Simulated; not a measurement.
CaSnP2O7 at 2 levels of theory: results, times and hardware

The system is a periodic cell of composition CaSnP2O7. A run at the r²SCAN level (22 atoms, 4×3×3 k mesh) finished in 2.6 min, on 1 thread of an Arm Neoverse V1. Every run below took under five minutes.

Cell: 22 atoms, space group P-1, edges of 6.874, 6.947 and 7.033 Å, angles of 85.8°, 65.1° and 84.6°, 13.78 Å³ per atom. Single points with forces, stress, populations and field gradients, run with an electronic-structure code. Settings: a 4×3×3 k mesh; no spin polarisation. Each run used 1 thread of an Arm Neoverse V1.

Method  Basis        Gap (eV)  Pressure (GPa)  Largest force (eV/Å)  Wall time  Notes
PBE     PAW, 420 eV  3.69      0.5             0.242                 69 s
r²SCAN  PAW, 500 eV  4.02      −4.4            0.679                 2.6 min    also fields on a grid

No ratio is drawn from the two times, since the runs differ in settings.

The r²SCAN run was launched with:
    dft run input.yaml --threads 1 --pin off --max-ram 2560MiB --backend cpu --events-out ev --progress --plain --runs-dir out

Each time is the wall time of a single run on a host shared with other jobs, which makes it rough. The times of the program are those of a development build of December 2026. Gaps are read on the k mesh, which can miss the band edges. Results belong to these settings; their convergence is not shown here.
